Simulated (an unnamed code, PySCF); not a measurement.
# How long does CCSD(T) take for C4H7F3O2?

C4H7F3O2 (SMILES COC(C)OC(F)(F)F) has 16 atoms, and is taken here as neutral and with spin multiplicity 1. A run at the CCSD(T)/def2-SVP level (161 basis functions) finished in 70 s in the unnamed code, on 4 threads of an Arm Neoverse V2.

Neighbour distances: C–F 1.33 to 1.35 Å, C–O 1.33 to 1.47 Å, C–C 1.51 Å, C–H 1.10 to 1.11 Å. Single points, run with the unnamed code. Hardware for each run: 4 threads of an Arm Neoverse V2.
- MP2 (def2-TZVPP, 377 functions; 9 frozen orbitals): 9.3 s; energy −605.74263 hartree, correlation energy −1.88369 hartree
- CCSD(T) (def2-SVP, 161 functions; 9 frozen orbitals): 70 s; energy −604.68854 hartree, correlation energy −1.55746 hartree

No cost ratio is given, since the runs differ in settings.

Another geometry was used too. Neighbour distances: C–F 1.33 to 1.35 Å, C–O 1.31 to 1.47 Å, C–C 1.52 Å, C–H 1.09 to 1.11 Å. TDDFT calculation with polarisability, computed with PySCF 2.14.0 (with in-house routines). Settings: def2-SVPD (251 functions); density fitting; PBE0 (6 singlets and 2 triplets). Result: lowest singlet excitation 8.06 eV, HOMO–LUMO gap 9.27 eV.

Another geometry was used too. Neighbour distances: C–F 1.33 to 1.35 Å, C–O 1.31 to 1.46 Å, C–C 1.52 Å, C–H 1.08 to 1.10 Å. Single point, computed with the unnamed code. Settings: def2-SVP (161 functions); no search from other starts. r²SCAN-D4 took 1.9 s on 4 threads of an Arm Neoverse V2. Result: energy −605.87350 hartree.

The CCSD(T)/def2-SVP run was launched with `dft run input.yaml --threads 4 --pin off --max-ram 7830MiB --events-out events.jsonl --progress --plain --runs-dir runs`.

Times are wall-clock times, each measured once on a host shared with other jobs, which makes it rough. The unnamed code was a development build of December 2026, and later builds may differ in speed. Unless noted, its times include a search for a lower state from other starts. Results belong to these settings; their convergence is not shown here.
